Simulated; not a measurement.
# Timings for NaBH2O2: r²SCAN, CCSD(T) and more

NaBH2O2 has 6 atoms, and is taken here as neutral and with spin multiplicity 1. A run at the CCSD(T)/def2-TZVPP level (153 basis functions) needed 81 s, on 1 thread of an Intel Xeon at 2.5 GHz (Skylake/Cascade Lake).

Neighbour distances include: Na–O 2.12 to 2.20 Å, Na–B 2.52 Å, B–O 1.30 to 1.47 Å, O–H 0.97 Å. Single points, computed with an electronic-structure code. Hardware for each run: 1 thread of an Intel Xeon at 2.5 GHz (Skylake/Cascade Lake).

| Method | Basis | Energy (hartree) | Correlation energy (hartree) | HOMO–LUMO gap (eV) | Dipole (D) | Wall time | Notes |
| --- | --- | --- | --- | --- | --- | --- | --- |
| PBE0 | def2-TZVPD (170 functions) | −338.71198 | – | 5.22 | 6.84 | 9.0 s | also forces |
| CCSD(T) | def2-TZVPP (153 functions) | −338.44103 | −0.79679 | – | – | 81 s | 4 frozen orbitals |

No ratio is drawn from the two times, since the runs differ in settings.

Another geometry was used too. Neighbour distances include: Na–O 1.92 to 2.09 Å, Na–B 2.32 Å, B–O 1.27 to 1.47 Å, O–H 0.96 Å. Single point, run with an electronic-structure code. Settings: def2-SVP (67 functions); no search from other starts. r²SCAN-D4 took 2.8 s on 1 thread of an Intel Xeon at 2.5 GHz (Skylake/Cascade Lake). Result: energy −338.61165 hartree.

The CCSD(T)/def2-TZVPP run was launched with `dft run input.yaml --threads 1 --pin off --max-ram 2610MiB --events-out events.jsonl --progress --plain --runs-dir runs`.

Each time is the wall time of a single run on a shared host, where other jobs can slow it. The program was a development build of December 2026, and later builds may differ in speed. Unless noted, its times include a search for a lower state from other starts. The results hold for the settings shown, and need not be converged.
